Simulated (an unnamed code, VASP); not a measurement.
# AlP at 2 levels of theory: results, times and hardware

The system is a periodic cell of composition AlP. A run at the PBE0 level (64 atoms, 1×1×1 k mesh) needed 2.6 min in the unnamed code, on 7 threads of an Arm Neoverse V2.

Cell: 64 atoms, space group P1, edges of 11.038, 11.038 and 10.940 Å, angles of 90°, 20.83 Å³ per atom. Single points with forces, populations and analysis of states, run with the unnamed code. Settings: plane waves to 420 eV with PAW; a 1×1×1 k mesh; no spin polarisation. Each run used 7 threads of an Arm Neoverse V2.

| Method | Gap (eV) | Largest force (eV/Å) | Wall time | Notes |
| --- | --- | --- | --- | --- |
| PBEsol | 1.29 | 1.466 | 13 s | also stress |
| PBE0 | 2.82 | 1.534 | 2.6 min |  |

No cost ratio is given, since the runs differ in settings. From PBEsol to PBE0 the gap goes from 1.29 to 2.82 eV. The forces show that the atoms are well away from equilibrium.

The cell is the same as above. Single point with forces, stress and fields on a grid, computed with VASP 6.6.1. Settings: plane waves to 400 eV with PAW (Al, P); a 1×1×1 k mesh; no spin polarisation; PBE0 (PRECFOCK = Fast) on one NVIDIA H100 GPU and 1 MPI rank on an AMD EPYC 7R13 (Zen 3). Result: gap 2.90 eV, pressure −1.1 GPa, largest force 1.521 eV/Å.

The forces show that the atoms are well away from equilibrium.

The PBE0 (unnamed code) run was launched with `dft run in.yaml --threads 7 --pin off --max-ram 13300MiB --runs-dir r --events-out ev --progress --plain`.

Each time is the wall time of a single run on a shared host, where other jobs can slow it. The times of the unnamed code are those of a development build of December 2026. Gaps are read on the k mesh, which can miss the band edges. Results belong to these settings; their convergence is not shown here.
